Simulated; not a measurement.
# LiNH2 at 2 levels of theory: results, times and hardware

The system is a crystal of composition LiNH2. A run at the r²SCAN level (16 atoms, 7×7×4 k mesh) took 19 s, on 1 thread of an Intel Xeon Platinum 8488C (Sapphire Rapids).

Cell: 16 atoms, space group P4_2/ncm, edges of 3.760, 3.760 and 8.239 Å, angles of 90°, 7.28 Å³ per atom. Single points with forces, stress, populations and field gradients, run with an electronic-structure code. Settings: a 7×7×4 k mesh; no spin polarisation. Hardware for each run: 1 thread of an Intel Xeon Platinum 8488C (Sapphire Rapids).
- PBE (plane waves to 420 eV with PAW): 11 s; gap 3.45 eV, pressure −0.7 GPa, largest force 0.207 eV/Å
- r²SCAN (plane waves to 500 eV with PAW; also fields on a grid): 19 s; gap 3.96 eV, pressure −3.1 GPa, largest force 0.520 eV/Å

No ratio is drawn from the two times, since the runs differ in settings.

The r²SCAN run was launched with `dft run input.yaml --threads 1 --pin off --max-ram 2560MiB --backend cpu --events-out ev --progress --plain --runs-dir out`.

Times are wall-clock times, each measured once on a host shared with other jobs, which makes it rough. The program was a development build of December 2026, and later builds may differ in speed. Gaps are read on the k mesh, which can miss the band edges. The results hold for the settings shown, and need not be converged.
